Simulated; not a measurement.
# What PBE and PBE-QIDH cost for Mo3H6S8

Mo3H6S8 has 17 atoms, and is taken here with a charge of +1 and with spin multiplicity 2. A run at the PBE-QIDH/def2-TZVP level (452 basis functions) took 15 s, on one NVIDIA H100 GPU and 2 threads of an AMD EPYC 7R13 (Zen 3), building on an earlier run. Every run below took under a minute.

Neighbour distances: Mo–Mo 2.45 to 2.80 Å, Mo–S 2.14 to 2.52 Å, S–H 1.36 to 1.39 Å. Single points, run with an electronic-structure code. Settings: def2-TZVP (452 functions); unrestricted; no search from other starts; density fitting; core potential. Hardware for each run: one NVIDIA H100 GPU and 2 threads of an AMD EPYC 7R13 (Zen 3).

| Method | Energy (hartree) | Wall time | Notes |
| --- | --- | --- | --- |
| BLYP-D4 | −3394.05340 | 8.5 s | started from an earlier run |
| PBE-D4 | −3392.84443 | 4.9 s | started from an earlier run |
| r²SCAN-D4 | −3393.96007 | 8.5 s | started from an earlier run |
| PBE0-D4 | −3392.88657 | 8.5 s |  |
| r²SCAN0-D4 | −3393.69047 | 9.5 s | started from an earlier run |
| PBE-QIDH | −3391.88351 | 15 s | 40 frozen orbitals; started from an earlier run |

No ratio to PBE-D4 is drawn for the higher levels, because of different settings or a start from an earlier run. ⟨S²⟩ of the unrestricted determinant reaches 1.77, against 0.75 for a pure spin state.

The PBE-QIDH run was launched with `dft run in.yaml --threads 2 --pin off --events-out ev --progress --plain --max-ram 32768MiB --backend cuda --devices 0, --max-vram 18GiB`.

Times are wall-clock times, each measured once on a host shared with other jobs, which makes it rough. Other jobs may have used the GPU too. The times of the program are those of a development build of December 2026. Results belong to these settings; their convergence is not shown here.
